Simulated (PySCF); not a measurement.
# CH6N2O2Si: results and run times by method

CH6N2O2Si (SMILES N[SiH](N)C(=O)O) has 12 atoms, and is taken here as neutral and with spin multiplicity 1. An NMR calculation at the B3LYP/pcSseg-1 level (139 basis functions) needed 9.5 s in PySCF, on 1 thread of an Arm Neoverse V1. Every run below took under a minute.

Neighbour distances include: Si–N 1.71 to 1.72 Å, Si–C 1.93 Å, C–O 1.21 to 1.35 Å, Si–H 1.50 Å. NMR calculations, computed with PySCF 2.14.0 (with in-house routines). Settings: pcSseg-1 (139 functions); density fitting.
- BP86: 16 s on 1 thread of an Arm Neoverse V1; mean C shielding −0.5 ppm, mean H shielding 28.98 ppm, HOMO–LUMO gap 4.52 eV
- PBE: 17 s on 1 thread of an Arm Neoverse V1; mean C shielding 0.0 ppm, mean H shielding 28.92 ppm, HOMO–LUMO gap 4.49 eV
- B3LYP: 9.5 s on 1 thread of an Arm Neoverse V1; mean C shielding −7.1 ppm, mean H shielding 29.11 ppm, HOMO–LUMO gap 6.54 eV
- PBE0: 9.3 s on 1 thread of an Arm Neoverse V2; mean C shielding −1.3 ppm, mean H shielding 28.94 ppm, HOMO–LUMO gap 7.01 eV

At the same numerical settings on the same kind of machine, B3LYP took about 0.56 times as long as PBE. A ratio under one can come from fewer iterations or a quieter host. No ratio to PBE is drawn for PBE0, since the runs differ in hardware.

Each time is the wall time of a single run on a shared host, where other jobs can slow it. The results hold for the settings shown, and need not be converged.
